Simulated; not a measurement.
# What PBE and CCSD(T) cost for GeH3O

GeH3O has 5 atoms, and is taken here with a charge of +1 and with spin multiplicity 1. A run at the CCSD(T)/def2-TZVPP level (121 basis functions) needed 6.5 s, on 2 threads of an Arm Neoverse V2. Every run below took under ten seconds.

Neighbour distances: Ge–O 2.02 Å, Ge–H 1.59 Å, O–H 0.97 Å. Single points, run with an electronic-structure code. Settings: def2-TZVPP (121 functions). Each run used 2 threads of an Arm Neoverse V2.
- PBE-D4: 0.70 s; energy −2153.37875 hartree
- r²SCAN-D4: 1.7 s; energy −2153.72005 hartree
- B3LYP-D4: 1.0 s; energy −2153.83021 hartree
- PBE0-D4: 0.90 s; energy −2153.43008 hartree, HOMO–LUMO gap 4.89 eV
- ωB97M-V: 3.3 s; energy −2153.63338 hartree
- CCSD(T) (10 frozen orbitals): 6.5 s; energy −2152.24625 hartree, correlation energy −0.49619 hartree

With matching settings and hardware, ωB97M-V took about 1.9 times as long as r²SCAN-D4, and CCSD(T) about 3.8 times. No ratio to r²SCAN-D4 is drawn for PBE0-D4, because of a very short run.

The CCSD(T) run was launched with `dft run in.yaml --threads 2 --pin off --events-out ev --progress --plain --max-ram 4352MiB`.

Each time is the wall time of a single run on a shared host, where other jobs can slow it. The program was a development build of December 2026, and later builds may differ in speed. Unless noted, its times include a search for a lower state from other starts. The results hold for the settings shown, and need not be converged.
